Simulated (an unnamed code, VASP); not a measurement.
# Cu2SiO3 at 2 levels of theory: results, times and hardware

The system is a crystal of composition Cu2SiO3. A relaxation of cell and atoms at the r²SCAN+rVV10 level (6 atoms, 10×10×10 k mesh) took 6.2 min in the unnamed code, on 2 threads of an Arm Neoverse V1.

Starting cell: 6 atoms, space group Imm2, edges of 5.933 Å, angles of 152.4°, 51.9° and 137°, 10.94 Å³ per atom. Relaxation of cell and atoms, computed with the unnamed code. Further output: fields on a grid. Settings: plane waves to 500 eV with PAW; a 10×10×10 k mesh; no spin polarisation. r²SCAN+rVV10 took 6.2 min on 2 threads of an Arm Neoverse V1. Result: relaxed volume 10.85 Å³/atom, gap 0.95 eV.

Another cell: 6 atoms, space group Cm, edges of 6.002, 6.095 and 6.002 Å, angles of 152.8°, 50.3° and 136.4°, 11.53 Å³ per atom. Single point with forces and stress, computed with VASP 6.6.1. Settings: plane waves to 600 eV with PAW (Cu, O, Si); an 8×8×8 k mesh; no spin polarisation; PBEsol with 1 MPI rank on an AMD EPYC (Zen 5). Result: gap 1.32 eV, pressure 0.6 GPa, largest force 0.058 eV/Å.

The r²SCAN+rVV10 run was launched with `dft run input.yaml --threads 2 --pin off --max-ram 2211MiB --backend cpu --events-out ev --progress --plain --runs-dir out`.

Each time is the wall time of a single run on a host shared with other jobs, which makes it rough. The times of the unnamed code are those of a development build of December 2026. Gaps are read on the k mesh, which can miss the band edges. Results belong to these settings; their convergence is not shown here.
